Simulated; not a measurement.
# C7H6 at 7 levels of theory: results, times and hardware

C7H6 has 13 atoms, and is taken here with a charge of +1 and with spin multiplicity 2. A run at the B2PLYP/def2-TZVPP level took 21 s, on 4 threads of an Arm Neoverse V1. Every run below took under a minute.

Neighbour distances: C–C 1.21 to 1.49 Å, C–H 1.07 to 1.10 Å. Single points, run with an electronic-structure code. Settings: def2-TZVPP; unrestricted. Each one ran with 4 threads of an Arm Neoverse V1.

| Method | Energy (hartree) | Wall time | Notes |
| --- | --- | --- | --- |
| LDA | −267.53880 | 4.7 s |  |
| PBE-D4 | −269.70869 | 7.8 s |  |
| r²SCAN-D4 | −269.89581 | 20 s |  |
| B3LYP-D4 | −270.07637 | 12 s |  |
| PBE0-D4 | −269.72915 | 11 s |  |
| ωB97M-V | −269.93600 | 33 s |  |
| B2PLYP | −269.80855 | 21 s | 7 frozen orbitals |

No ratio to PBE-D4 is drawn for the higher levels, because of searches for a lower state.

The B2PLYP run was launched with `dft run input.yaml --threads 4 --pin off --max-ram 10240MiB --backend cpu --events-out ev --progress --plain --runs-dir out`.

Times are wall-clock times, each measured once on a shared host, where other jobs can slow it. The times of the program are those of a development build of December 2026. Unless noted, its times include a search for a lower state from other starts. Results belong to these settings; their convergence is not shown here.
